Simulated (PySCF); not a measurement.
# Timings for C7H7N: revPBE and PBE0

C7H7N (SMILES CC#Cn1cccc1) has 15 atoms, and is taken here as neutral and with spin multiplicity 1. A TDDFT calculation at the PBE0/def2-SVPD level (216 basis functions) took 57 s in PySCF, on 1 thread of an Intel Xeon at 2.7 GHz.

Neighbour distances: C–N 1.34 to 1.37 Å, C–C 1.20 to 1.45 Å, C–H 1.07 to 1.09 Å. TDDFT calculations with polarisability, run with PySCF 2.14.0 (with in-house routines). Settings: def2-SVPD (216 functions); density fitting. Each one ran with 1 thread of an Intel Xeon at 2.7 GHz.

| Method | Lowest singlet excitation (eV) | HOMO–LUMO gap (eV) | Wall time | Notes |
| --- | --- | --- | --- | --- |
| revPBE | 5.27 | 4.62 | 62 s | 1 singlet and 2 triplets; Tamm–Dancoff |
| PBE0 | 5.76 | 6.55 | 57 s | 6 singlets and 2 triplets |

No ratio is drawn from the two times, since the runs differ in settings.

Times are wall-clock times, each measured once on a shared host, where other jobs can slow it. Results belong to these settings; their convergence is not shown here.
